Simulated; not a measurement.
# How long does MP2 take for C15H21O9Sm?

C15H21O9Sm has 46 atoms, and is taken here as neutral and with spin multiplicity 6, which need not be its ground state. A run at the MP2/def2-SVP level (519 basis functions) took 61 s, on one NVIDIA H100 GPU and 5 threads of an AMD EPYC 7R13 (Zen 3), building on an earlier run. Every run below took under five minutes.

Neighbour distances include: Sm–O 2.28 to 2.35 Å, Sm–C 3.34 to 3.35 Å, C–O 1.26 to 1.42 Å, C–C 1.40 to 1.51 Å. Single points, run with an electronic-structure code. Settings: unrestricted; no search from other starts; core potential; started from an earlier run. Hardware for each run: one NVIDIA H100 GPU and 5 threads of an AMD EPYC 7R13 (Zen 3).
- PBE-D4 (def2-TZVP, 963 functions; density fitting; also forces): 45 s; energy −1918.68354 hartree, dipole 1.27 D
- r²SCAN-D4 (def2-TZVP, 963 functions; density fitting): 53 s; energy −1919.44772 hartree
- PBE0-D4 (def2-TZVP, 963 functions; density fitting): 57 s; energy −1918.64345 hartree
- ωB97X-V (def2-TZVP, 963 functions; density fitting): 1.9 min; energy −1919.60932 hartree
- MP2 (def2-SVP, 519 functions; 28 frozen orbitals): 61 s; energy −1913.94652 hartree, correlation energy −4.44785 hartree

No ratio to PBE-D4/def2-TZVP is drawn for the higher levels, since the runs differ in settings.

The MP2/def2-SVP run was launched with `dft run in.yaml --threads 5 --pin off --events-out ev --progress --plain --max-ram 66560MiB --backend cuda --devices 0, --max-vram 37GiB`.

Times are wall-clock times, each measured once on a shared host, where other jobs can slow it. Other jobs may have used the GPU too. The times of the program are those of a development build of December 2026. Results belong to these settings; their convergence is not shown here.
